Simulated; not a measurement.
The cost of calculations on C2H7BFGaS

C2H7BFGaS has 13 atoms, and is taken here with a charge of +1 and with spin multiplicity 2. A run at the CCSD(T)/def2-TZVPP level (312 basis functions) finished in 43 s, on one NVIDIA H100 GPU and 2 threads of an AMD EPYC 7R13 (Zen 3).

Neighbour distances include: Ga–S 2.75 Å, Ga–C 2.00 Å, C–S 1.86 Å, B–S 1.77 Å. Single points, computed with an electronic-structure code. Settings: unrestricted. Each one ran with one NVIDIA H100 GPU and 2 threads of an AMD EPYC 7R13 (Zen 3).

Method     Basis                       Energy (hartree)  Correlation energy (hartree)  Wall time  Notes
PBE-D4     def2-TZVPP (312 functions)  −2527.21032       –                             2.7 s
r²SCAN-D4  def2-TZVPP (312 functions)  −2527.76846       –                             3.5 s
B3LYP-D4   def2-TZVPP (312 functions)  −2527.99996       –                             2.9 s
PBE0-D4    def2-TZVPP (312 functions)  −2527.29113       –                             2.6 s
ωB97M-V    def2-TZVPP (312 functions)  −2527.68780       –                             7.5 s
B2PLYP     def2-TZVPP (312 functions)  −2527.25131       –                             7.0 s      18 frozen orbitals
MP2        def2-QZVPP (597 functions)  −2525.91745       −1.38894                      13 s       18 frozen orbitals
CCSD(T)    def2-TZVPP (312 functions)  −2525.64177       −1.17465                      43 s       18 frozen orbitals

No ratio to PBE-D4/def2-TZVPP is drawn for the higher levels, because of different settings or searches for a lower state.

The CCSD(T)/def2-TZVPP run was launched with:
    dft run in.yaml --threads 2 --pin off --events-out ev --progress --plain --max-ram 22528MiB --backend cuda --devices 0, --max-vram 18GiB

Each time is the wall time of a single run on a host shared with other jobs, which makes it rough. Other jobs may have used the GPU too. The program was a development build of December 2026, and later builds may differ in speed. Unless noted, its times include a search for a lower state from other starts. Results belong to these settings; their convergence is not shown here.
